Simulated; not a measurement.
# Timings for C3H5ClSi: PBE, CCSD(T) and more

C3H5ClSi (SMILES [SiH3]C1(Cl)C=C1) has 10 atoms, and is taken here as neutral and with spin multiplicity 1. A run at the CCSD(T)/def2-TZVPP level (247 basis functions) took 1.9 min, on 4 threads of an Arm Neoverse V1. Every run below took under five minutes.

Neighbour distances include: C–Cl 1.84 Å, Si–C 1.87 Å, C–C 1.29 to 1.47 Å, Si–H 1.48 to 1.49 Å. Single points, run with an electronic-structure code. Each one ran with 4 threads of an Arm Neoverse V1.

| Method | Basis | Energy (hartree) | Correlation energy (hartree) | HOMO–LUMO gap (eV) | Dipole (D) | Wall time | Notes |
| --- | --- | --- | --- | --- | --- | --- | --- |
| PBE-D4 | def2-TZVPP (247 functions) | −866.50056 | – | 4.80 | 2.56 | 2.7 s | also forces |
| r²SCAN-D4 | def2-TZVPP (247 functions) | −866.85959 | – | 5.25 | 2.71 | 4.9 s | also forces |
| PBE0-D4 | def2-TZVPP (247 functions) | −866.57642 | – | 6.97 | – | 3.2 s |  |
| ωB97M-V | def2-TZVPP (247 functions) | −866.88780 | – | 11.19 | 2.67 | 13 s | also forces |
| ωB97X-V | def2-TZVPP (247 functions) | −866.83990 | – | 11.48 | – | 8.0 s |  |
| B2PLYP | def2-TZVPP (247 functions) | −866.62637 | – | – | – | 6.0 s | 13 frozen orbitals |
| MP2 | def2-QZVPP (461 functions) | −865.78743 | −0.84904 | – | – | 21 s | 13 frozen orbitals |
| CCSD(T) | def2-TZVPP (247 functions) | −865.78793 | −0.87633 | – | – | 1.9 min | 13 frozen orbitals |

At the same numerical settings on the same kind of machine, r²SCAN-D4/def2-TZVPP took about 1.8 times as long as PBE-D4/def2-TZVPP, and ωB97M-V/def2-TZVPP about 4.7 times. No ratio to PBE-D4/def2-TZVPP is drawn for the other higher levels, since the runs differ in settings.

The CCSD(T)/def2-TZVPP run was launched with `dft run in.yaml --threads 4 --pin off --events-out ev --progress --plain --max-ram 10444MiB`.

Times are wall-clock times, each measured once on a shared host, where other jobs can slow it. The program was a development build of December 2026, and later builds may differ in speed. Unless noted, its times include a search for a lower state from other starts. Results belong to these settings; their convergence is not shown here.
